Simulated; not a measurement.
# Timings for GaBH5S: PBE, CCSD(T) and more

GaBH5S has 8 atoms, and is taken here with a charge of +1 and with spin multiplicity 1. A run at the CCSD(T)/def2-TZVPP level (191 basis functions) needed 19 s, on 2 threads of an Intel Xeon 6975P-C (Granite Rapids). Every run below took under a minute.

Neighbour distances include: Ga–B 2.11 Å, B–S 1.87 Å, Ga–H 1.55 Å, S–H 1.35 Å. Single points, computed with an electronic-structure code. Settings: def2-TZVPP (191 functions). Hardware for each run: 2 threads of an Intel Xeon 6975P-C (Granite Rapids).
- PBE-D4: 1.1 s; energy −2350.08112 hartree
- r²SCAN-D4: 2.1 s; energy −2350.53438 hartree
- B3LYP-D4: 1.5 s; energy −2350.67874 hartree
- PBE0-D4: 1.6 s; energy −2350.16302 hartree, HOMO–LUMO gap 5.00 eV
- ωB97M-V: 4.4 s; energy −2350.43442 hartree
- CCSD(T) (15 frozen orbitals): 19 s; energy −2348.65659 hartree, correlation energy −0.56286 hartree

With matching settings and hardware, r²SCAN-D4 took about 1.8 times as long as PBE-D4, ωB97M-V about 3.8 times and CCSD(T) about 16 times.

The CCSD(T) run was launched with `dft run in.yaml --threads 2 --pin off --events-out ev --progress --plain --max-ram 4352MiB`.

Each time is the wall time of a single run on a shared host, where other jobs can slow it. The program was a development build of December 2026, and later builds may differ in speed. Unless noted, its times include a search for a lower state from other starts. Results belong to these settings; their convergence is not shown here.
